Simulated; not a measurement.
# B32SnP31 at 2 levels of theory: results, times and hardware

The system is a supercell of composition B32SnP31 with a charge of −1 per cell. A run at the HSE06 level (64 atoms, 1×1×1 shifted k mesh) took 48 s, on 8 threads of an Intel Xeon 6975P-C (Granite Rapids).

Cell: 64 atoms, edges of 9.040 Å, angles of 90°, 11.54 Å³ per atom. Single point with forces, populations, fields on a grid and analysis of states, computed with an electronic-structure code. Settings: plane waves to 420 eV with PAW; a 1×1×1 shifted k mesh; no spin polarisation; symmetry off. HSE06 took 48 s on 8 threads of an Intel Xeon 6975P-C (Granite Rapids). Result: largest force 0.046 eV/Å.

At one k point in this cell, the results of HSE06 may be off.

Starting cell: 64 atoms, edges of 9.040 Å, angles of 90°, 11.54 Å³ per atom. Its atoms' positions may differ from those above. Relaxation of the atoms, computed with an electronic-structure code. Further output: populations and fields on a grid. Settings: plane waves to 420 eV with PAW; a 1×1×1 shifted k mesh; no spin polarisation; symmetry off. PBEsol took 10 s on 8 threads of an Intel Xeon 6975P-C (Granite Rapids). Result: gap 1.60 eV.

The HSE06 run was launched with `dft run in.yaml --threads 8 --pin off --max-ram 17100MiB --runs-dir r --events-out ev --progress --plain`.

Times are wall-clock times, each measured once on a shared host, where other jobs can slow it. The times of the program are those of a development build of December 2026. Gaps lie between the cell's highest filled and lowest empty level on the k mesh. Results belong to these settings; their convergence is not shown here.
